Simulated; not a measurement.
# The cost of calculations on C3H6BrGaO

C3H6BrGaO has 12 atoms, and is taken here as neutral and with spin multiplicity 1. A run at the CCSD(T)/def2-SVP level (150 basis functions) took 2.1 min, on 2 threads of an Intel Xeon at 2.5 GHz (Skylake/Cascade Lake).

Neighbour distances include: Ga–Br 2.31 Å, Ga–O 1.82 Å, Ga–C 1.95 Å, C–O 1.36 Å. Single points, run with an electronic-structure code. Each run used 2 threads of an Intel Xeon at 2.5 GHz (Skylake/Cascade Lake).

| Method | Basis | Energy (hartree) | Correlation energy (hartree) | Wall time | Notes |
| --- | --- | --- | --- | --- | --- |
| MP2 | def2-TZVPP (304 functions) | −4689.00602 | −1.23138 | 39 s | 22 frozen orbitals |
| CCSD(T) | def2-SVP (150 functions) | −4688.08450 | −1.09641 | 2.1 min | 22 frozen orbitals |

No ratio is drawn from the two times, since the runs differ in settings.

Another geometry was used too. Neighbour distances include: Ga–Br 2.30 Å, Ga–O 1.76 Å, Ga–C 2.02 Å, C–O 1.36 Å. Single point, computed with an electronic-structure code. Settings: def2-SVP (150 functions); no search from other starts. r²SCAN-D4 took 8.1 s on 2 threads of an Intel Xeon at 2.5 GHz (Skylake/Cascade Lake). Result: energy −4691.40158 hartree, HOMO–LUMO gap 4.24 eV.

The CCSD(T)/def2-SVP run was launched with `dft run input.yaml --threads 2 --pin off --max-ram 5220MiB --events-out events.jsonl --progress --plain --runs-dir runs`.

Each time is the wall time of a single run on a host shared with other jobs, which makes it rough. The program was a development build of December 2026, and later builds may differ in speed. Unless noted, its times include a search for a lower state from other starts. The results hold for the settings shown, and need not be converged.
